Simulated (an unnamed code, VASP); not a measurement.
# How long does r²SCAN take for KNa2F3?

The system is a crystal of composition KNa2F3. A relaxation of cell and atoms at the r²SCAN+rVV10 level (6 atoms, 12×12×4 k mesh) took 2.0 min in the unnamed code, on 2 threads of an Arm Neoverse V1.

Starting cell: 6 atoms, space group P3m1, edges of 3.742, 3.742 and 9.436 Å, angles of 90°, 90° and 120°, 19.07 Å³ per atom. Relaxation of cell and atoms, computed with the unnamed code. Settings: plane waves to 500 eV with PAW; a 12×12×4 k mesh; no spin polarisation. r²SCAN+rVV10 took 2.0 min on 2 threads of an Arm Neoverse V1. Result: relaxed volume 18.58 Å³/atom, gap 5.71 eV.

The cell is the same as at the start above. Single point with forces, stress and fields on a grid, run with VASP 6.6.1. Settings: plane waves to 600 eV with PAW (F, K_sv, Na_pv); a 6×6×2 k mesh; no spin polarisation; PBEsol. Result: gap 5.22 eV, pressure 0.0 GPa, largest force 0.025 eV/Å.

The r²SCAN+rVV10 run was launched with `dft run input.yaml --threads 2 --pin off --max-ram 2211MiB --backend cpu --events-out ev --progress --plain --runs-dir out`.

Each time is the wall time of a single run on a host shared with other jobs, which makes it rough. The unnamed code was a development build of December 2026, and later builds may differ in speed. Gaps are read on the k mesh, which can miss the band edges. Results belong to these settings; their convergence is not shown here.
